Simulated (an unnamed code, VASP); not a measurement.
# What HSE06 cost for Hf16HO32

The system is a supercell of composition Hf16HO32 with a charge of −1 per cell. A run at the HSE06 level (49 atoms, 1×1×1 shifted k mesh) finished in 22 s in the unnamed code, on one NVIDIA H100 GPU and 4 threads of an AMD EPYC 7R13 (Zen 3).

Cell: 49 atoms, edges of 10.192, 10.353 and 5.271 Å, angles of 90°, 99.6° and 90°, 11.19 Å³ per atom. Single points with forces, populations and analysis of states, run with the unnamed code. Settings: a 1×1×1 shifted k mesh; no spin polarisation; symmetry off. Hardware for each run: one NVIDIA H100 GPU and 4 threads of an AMD EPYC 7R13 (Zen 3).

| Method | Basis | Gap (eV) | Largest force (eV/Å) | Wall time |
| --- | --- | --- | --- | --- |
| r²SCAN | PAW, 500 eV | 3.87 | 0.143 | 6.4 s |
| HSE06 | PAW, 420 eV | 4.83 | 0.222 | 22 s |

No ratio is drawn from the two times, since the runs differ in settings. At one k point in this cell, the results of HSE06 may be off.

The cell is the same as above. Single point with forces and stress, computed with VASP 6.6.1. Settings: plane waves to 520 eV with PAW (H, Hf_pv, O); a 1×1×1 shifted k mesh; no spin polarisation; symmetry off. PBEsol result: largest force 0.102 eV/Å.

A busy host probably lengthened the run of PBEsol.

The HSE06 run was launched with `dft run in.yaml --threads 4 --pin off --max-ram 42750MiB --runs-dir r --events-out ev --progress --plain --backend cuda --devices 0, --max-vram 37GiB`.

Each time is the wall time of a single run on a shared host, where other jobs can slow it. Other jobs may have used the GPU too. The times of the unnamed code are those of a development build of December 2026. Gaps lie between the cell's highest filled and lowest empty level on the k mesh. The 1×1×1 mesh is coarse, and a denser one would cost more. The results hold for the settings shown, and need not be converged.
